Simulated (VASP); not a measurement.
# How long does r²SCAN take for K3LaTe2O9?

The system is a periodic cell of composition K3LaTe2O9. A run at the r²SCAN level (30 atoms, 4×4×2 k mesh) took 77 min in VASP, with 1 MPI rank on an Intel Xeon 6975P-C (Granite Rapids).

Cell: 30 atoms, space group P6_3/mmc, edges of 6.059, 6.059 and 15.024 Å, angles of 90°, 90° and 120°, 15.92 Å³ per atom. Single points with forces and stress, computed with VASP 6.6.1. Settings: plane waves to 520 eV with PAW (K_sv, La, O, Te); a 4×4×2 k mesh; no spin polarisation.

| Method | Gap (eV) | Pressure (GPa) | Largest force (eV/Å) | Wall time | Hardware | Notes |
| --- | --- | --- | --- | --- | --- | --- |
| PBE | 2.87 | 3.7 | 0.094 | 2.5 min | 1 × NVIDIA H100 + 1 MPI rank, AMD EPYC 7R13 (Zen 3) | also fields on a grid |
| r²SCAN | 3.49 | −0.7 | 0.661 | 77 min | 1 MPI rank, Intel Xeon 6975P-C (Granite Rapids) | also field gradients |

No cost ratio is given, since the runs differ in hardware and settings. The gap is 0.62 eV wider with r²SCAN than with PBE. The time of r²SCAN includes a first step with PBE, which took 7.8 min.

Each step of the r²SCAN run was launched with `mpirun -np 1 vasp_std > vasp.out`.

Each time is the wall time of a single run on a host shared with other jobs, which makes it rough. Other jobs may have used the GPU too. Gaps are read on the k mesh, which can miss the band edges. The results hold for the settings shown, and need not be converged.
